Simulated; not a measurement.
The cost of calculations on C4H5NOSe

C4H5NOSe (SMILES COc1cn[se]c1) has 12 atoms, and is taken here as neutral and with spin multiplicity 1. A run at the r²SCAN-D4/def2-SVP level (141 basis functions) finished in 2.2 s, on 4 threads of an Arm Neoverse V1. Every run below took under ten seconds.

Neighbour distances include: N–Se 1.78 Å, C–Se 1.85 Å, C–O 1.35 to 1.41 Å, C–N 1.30 Å. Single points, computed with an electronic-structure code. Hardware for each run: 4 threads of an Arm Neoverse V1.

Method     Basis                     Energy (hartree)  Wall time  Notes
r²SCAN-D4  def2-SVP (141 functions)  −2686.25277       2.2 s      no search from other starts
HF         STO-3G (53 functions)     −2653.62453       0.28 s

No cost ratio is given, since the runs differ in settings.

The r²SCAN-D4/def2-SVP run was launched with:
    dft run input.yaml --threads 4 --pin off --max-ram 7830MiB --events-out events.jsonl --progress --plain --runs-dir runs

Each time is the wall time of a single run on a host shared with other jobs, which makes it rough. The program was a development build of December 2026, and later builds may differ in speed. Unless noted, its times include a search for a lower state from other starts. The results hold for the settings shown, and need not be converged.
